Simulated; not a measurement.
How long does HSE06 take for MnCd31S32?

The system is a supercell of composition MnCd31S32 with a charge of −1 per cell. A run at the HSE06 level (64 atoms, 1×1×1 shifted k mesh) finished in 67 s, on one NVIDIA GB200 GPU and 8 threads of an Arm Neoverse V2.

Cell: 64 atoms, edges of 11.649 Å, angles of 90°, 24.70 Å³ per atom. Single point with forces, populations and analysis of states, run with an electronic-structure code. Settings: plane waves to 420 eV with PAW; a 1×1×1 shifted k mesh; spin-polarised; symmetry off. HSE06 took 67 s on one NVIDIA GB200 GPU and 8 threads of an Arm Neoverse V2. Result: largest force 0.366 eV/Å.

At one k point in this cell, the results of HSE06 may be off.

Starting cell: 64 atoms, edges of 11.649 Å, angles of 90°, 24.70 Å³ per atom. Its atoms' positions may differ from those above. Relaxation of the atoms, run with an electronic-structure code. Further output: populations. Settings: plane waves to 420 eV with PAW; a 1×1×1 shifted k mesh; spin-polarised; symmetry off. PBEsol took 6.9 s on one NVIDIA GB200 GPU and 8 threads of an Arm Neoverse V2. Result: gap 0.06 eV, net moment 4.09 μB.

The HSE06 run was launched with:
    dft run in.yaml --threads 8 --pin off --max-ram 118750MiB --runs-dir r --events-out ev --progress --plain --backend cuda --devices 0, --max-vram 170GiB

Each time is the wall time of a single run on a shared host, where other jobs can slow it. Other jobs may have used the GPU too. The program was a development build of December 2026, and later builds may differ in speed. With spin, its times can include a search for a lower state. Gaps lie between the cell's highest filled and lowest empty level on the k mesh. Results belong to these settings; their convergence is not shown here.
